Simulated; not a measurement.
# Timings for B2NOF: HF and r²SCAN

B2NOF (SMILES N#[B-][O+]=BF) has 5 atoms, and is taken here as neutral and with spin multiplicity 1. A run at the r²SCAN-D4/def2-SVP level (70 basis functions) finished in 1.0 s, on 1 thread of an Intel Xeon 6975P-C (Granite Rapids).

Neighbour distances: B–F 1.28 Å, B–O 1.20 to 1.38 Å, B–N 1.24 Å. Single points, run with an electronic-structure code. Each run used 1 thread of an Intel Xeon 6975P-C (Granite Rapids).
- r²SCAN-D4 (def2-SVP, 70 functions; no search from other starts): 1.0 s; energy −279.13081 hartree, HOMO–LUMO gap 2.57 eV
- HF (STO-3G, 25 functions): 0.12 s; energy −274.32592 hartree

No cost ratio is given, since the runs differ in settings.

The r²SCAN-D4/def2-SVP run was launched with `dft run input.yaml --threads 1 --pin off --max-ram 2610MiB --events-out events.jsonl --progress --plain --runs-dir runs`.

Each time is the wall time of a single run on a host shared with other jobs, which makes it rough. The program was a development build of December 2026, and later builds may differ in speed. Unless noted, its times include a search for a lower state from other starts. Results belong to these settings; their convergence is not shown here.
